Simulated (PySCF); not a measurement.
What BLYP and PBE0 cost for C4H4

C4H4 (SMILES C[C]1[C+]=C1) has 8 atoms, and is taken here with a charge of +1 and with spin multiplicity 2. A run at the PBE0-D3(BJ)/def2-TZVP level (148 basis functions) needed 14 s in PySCF, on 1 thread of an Intel Xeon at 2.5 GHz. Every run below took under a minute.

Neighbour distances: C–C 1.34 to 1.45 Å, C–H 1.09 to 1.11 Å. Single points, computed with PySCF 2.14.0 (with in-house routines). Settings: unrestricted; density fitting. Each run used 1 thread of an Intel Xeon at 2.5 GHz.

Method       Basis                        Energy (hartree)  Wall time
BLYP-D3(BJ)  aug-pcseg-1 (128 functions)  −154.29337        17 s
M06-2X       def2-SV(P) (64 functions)    −154.17118        14 s
PBE0-D3(BJ)  def2-TZVP (148 functions)    −154.23994        14 s

No ratio to BLYP-D3(BJ)/aug-pcseg-1 is drawn for M06-2X/def2-SV(P) or PBE0-D3(BJ)/def2-TZVP, since the runs differ in settings.

Times are wall-clock times, each measured once on a shared host, where other jobs can slow it. Results belong to these settings; their convergence is not shown here.
